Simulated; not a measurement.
# C7H18AsCuN2 at 7 levels of theory: results, times and hardware

C7H18AsCuN2 has 29 atoms, and is taken here as neutral and with spin multiplicity 1. A run at the MP2/def2-SVP level (279 basis functions) took 14 s, on 4 threads of an Arm Neoverse V2, building on an earlier run. Every run below took under a minute.

Neighbour distances include: Cu–As 2.24 Å, C–As 1.97 Å, Cu–N 2.05 Å, Cu–C 2.45 Å. Single points, computed with an electronic-structure code. Settings: no search from other starts. Hardware for each run: 4 threads of an Arm Neoverse V2.

| Method | Basis | Energy (hartree) | Correlation energy (hartree) | HOMO–LUMO gap (eV) | Dipole (D) | Wall time | Notes |
| --- | --- | --- | --- | --- | --- | --- | --- |
| BLYP-D4 | def2-TZVP (480 functions) | −4263.67075 | – | 2.93 | – | 14 s | started from an earlier run |
| PBE-D4 | def2-TZVP (480 functions) | −4262.60083 | – | 2.96 | 3.40 | 15 s | started from an earlier run; also forces |
| r²SCAN-D4 | def2-TZVP (480 functions) | −4263.42478 | – | 3.33 | – | 25 s | started from an earlier run |
| HF | 6-31G (171 functions) | −4256.76555 | – | 9.84 | – | 3.7 s |  |
| B3LYP-D4 | def2-TZVP (480 functions) | −4263.81304 | – | 4.45 | – | 33 s | started from an earlier run |
| PBE0-D4 | def2-TZVP (480 functions) | −4262.70073 | – | 4.87 | – | 36 s | started from an earlier run |
| MP2 | def2-SVP (279 functions) | −4258.71783 | −1.92295 | – | – | 14 s | 27 frozen orbitals; started from an earlier run |

No ratio to PBE-D4/def2-TZVP is drawn for the higher levels, since the runs differ in settings.

The MP2/def2-SVP run was launched with `dft run in.yaml --threads 4 --pin off --events-out ev --progress --plain --max-ram 6963MiB`.

Times are wall-clock times, each measured once on a shared host, where other jobs can slow it. The times of the program are those of a development build of December 2026. Results belong to these settings; their convergence is not shown here.
